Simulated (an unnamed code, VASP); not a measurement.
The cost of calculations on OsAl2

The system is a crystal of composition OsAl2. A relaxation of cell and atoms at the r²SCAN+rVV10 level (6 atoms, 4×4×4 k mesh) finished in 13 min in VASP, with 1 MPI rank on an AMD EPYC 7R13 (Zen 3).

Starting cell: 6 atoms, space group Pn-3m, edges of 5.361 Å, angles of 90°, 25.68 Å³ per atom. Relaxation of cell and atoms, computed with VASP 6.6.1. Settings: plane waves to 660 eV with PAW (Al, Os); a 4×4×4 k mesh; no spin polarisation. r²SCAN+rVV10 took 13 min with 1 MPI rank on an AMD EPYC 7R13 (Zen 3). Result: relaxed volume 25.92 Å³/atom, no gap.

The time of r²SCAN+rVV10 includes a first relaxation with PBE, which took 87 s. A busy host probably lengthened the run of r²SCAN+rVV10.

Starting cell: 6 atoms, space group Pn-3m, edges of 4.565 Å, angles of 90°, 15.85 Å³ per atom. Relaxation of cell and atoms, run with the unnamed code. Settings: plane waves to 420 eV with PAW; a 4×4×4 k mesh; no spin polarisation; PBE. Result: relaxed volume 26.49 Å³/atom, no gap.

Each step of the r²SCAN+rVV10 run was launched with:
    mpirun -np 1 vasp_std > vasp.out

Times are wall-clock times, each measured once on a host shared with other jobs, which makes it rough. Results belong to these settings; their convergence is not shown here.
